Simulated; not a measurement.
# How long does r²SCAN take for SiNHSO?

SiNHSO (SMILES O[Si]#[N+][S-]) has 5 atoms, and is taken here as neutral and with spin multiplicity 1. A run at the r²SCAN-D4/def2-SVP level (69 basis functions) took 2.0 s, on 1 thread of an Arm Neoverse V1.

Neighbour distances: N–S 1.57 Å, Si–O 1.61 Å, Si–N 1.65 Å, O–H 0.96 Å. Single points, computed with an electronic-structure code. Each run used 1 thread of an Arm Neoverse V1.
- r²SCAN-D4 (def2-SVP, 69 functions; no search from other starts): 2.0 s; energy −817.78419 hartree
- HF (STO-3G, 29 functions): 0.22 s; energy −806.83593 hartree

No ratio is drawn from the two times, since the runs differ in settings.

The r²SCAN-D4/def2-SVP run was launched with `dft run input.yaml --threads 1 --pin off --max-ram 2610MiB --events-out events.jsonl --progress --plain --runs-dir runs`.

Times are wall-clock times, each measured once on a shared host, where other jobs can slow it. The program was a development build of December 2026, and later builds may differ in speed. Unless noted, its times include a search for a lower state from other starts. Results belong to these settings; their convergence is not shown here.
